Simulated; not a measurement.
# Ge13F20: results and run times by method

Ge13F20 has 33 atoms, and is taken here as neutral and with spin multiplicity 3, which need not be its ground state. A run at the PBE0-D4/def2-TZVP level (1244 basis functions) needed 40 s, on one NVIDIA H100 GPU and 11 threads of an AMD EPYC 7R13 (Zen 3). Every run below took under a minute.

Neighbour distances: Ge–Ge 2.47 to 2.50 Å, Ge–F 1.75 to 1.86 Å. Single points, run with an electronic-structure code. Settings: def2-TZVP (1244 functions); unrestricted; no search from other starts; density fitting. Each run used one NVIDIA H100 GPU and 11 threads of an AMD EPYC 7R13 (Zen 3).
- PBE-D4 (started from an earlier run): 24 s; energy −28993.97565 hartree
- PBE0-D4: 40 s; energy −28994.55211 hartree

No cost ratio is given, since the runs differ in settings.

The PBE0-D4 run was launched with `dft run in.yaml --threads 11 --pin off --events-out ev --progress --plain --max-ram 174080MiB --backend cuda --devices 0, --max-vram 75GiB`.

Each time is the wall time of a single run on a shared host, where other jobs can slow it. The program was a development build of December 2026, and later builds may differ in speed. The results hold for the settings shown, and need not be converged.
